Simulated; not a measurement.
# The cost of calculations on C2H3BSi

C2H3BSi has 7 atoms, and is taken here as neutral and with spin multiplicity 1. A run at the CCSD(T)/def2-TZVPP level (177 basis functions) took 14 s, on 2 threads of an Arm Neoverse V1.

Neighbour distances include: Si–C 1.71 to 2.12 Å, C–C 1.69 Å, B–C 1.41 to 1.64 Å, C–H 1.09 Å. Single points, computed with an electronic-structure code. Settings: def2-TZVPP (177 functions). Each run used 2 threads of an Arm Neoverse V1.

| Method | Energy (hartree) | Correlation energy (hartree) | HOMO–LUMO gap (eV) | Wall time | Notes |
| --- | --- | --- | --- | --- | --- |
| PBE-D4 | −392.00021 | – | – | 2.1 s |  |
| r²SCAN-D4 | −392.19363 | – | – | 4.7 s |  |
| B3LYP-D4 | −392.32025 | – | – | 3.0 s |  |
| PBE0-D4 | −392.03572 | – | 4.55 | 3.0 s |  |
| ωB97M-V | −392.22498 | – | – | 10 s |  |
| CCSD(T) | −391.59222 | −0.57486 | – | 14 s | 8 frozen orbitals |

At the same numerical settings on the same kind of machine, r²SCAN-D4 took about 2.2 times as long as PBE-D4, ωB97M-V about 4.7 times and CCSD(T) about 6.6 times.

The CCSD(T) run was launched with `dft run in.yaml --threads 2 --pin off --events-out ev --progress --plain --max-ram 4352MiB`.

Times are wall-clock times, each measured once on a host shared with other jobs, which makes it rough. The program was a development build of December 2026, and later builds may differ in speed. Unless noted, its times include a search for a lower state from other starts. The results hold for the settings shown, and need not be converged.
